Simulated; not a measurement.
# The cost of calculations on C3H5B

C3H5B (SMILES B=C1CC1) has 9 atoms, and is taken here as neutral and with spin multiplicity 1. A run at the CCSD(T)/def2-TZVPP level (194 basis functions) needed 49 s, on 2 threads of an Arm Neoverse V2. Every run below took under a minute.

Neighbour distances: C–C 1.48 to 1.49 Å, B–C 1.35 Å, C–H 1.09 Å, B–H 1.17 Å. Single points, computed with an electronic-structure code. Settings: def2-TZVPP (194 functions). Hardware for each run: 2 threads of an Arm Neoverse V2.

| Method | Energy (hartree) | Correlation energy (hartree) | HOMO–LUMO gap (eV) | Wall time | Notes |
| --- | --- | --- | --- | --- | --- |
| PBE-D4 | −141.91764 | – | – | 2.3 s |  |
| r²SCAN-D4 | −142.02493 | – | – | 4.0 s |  |
| B3LYP-D4 | −142.13515 | – | – | 2.9 s |  |
| PBE0-D4 | −141.93730 | – | 4.92 | 2.6 s |  |
| ωB97M-V | −142.04266 | – | – | 8.0 s |  |
| CCSD(T) | −141.77859 | −0.64370 | – | 49 s | 4 frozen orbitals |

On like hardware and at like settings, r²SCAN-D4 took about 1.7 times as long as PBE-D4, ωB97M-V about 3.5 times and CCSD(T) about 22 times.

The CCSD(T) run was launched with `dft run in.yaml --threads 2 --pin off --events-out ev --progress --plain --max-ram 4352MiB`.

Times are wall-clock times, each measured once on a host shared with other jobs, which makes it rough. The program was a development build of December 2026, and later builds may differ in speed. Unless noted, its times include a search for a lower state from other starts. The results hold for the settings shown, and need not be converged.
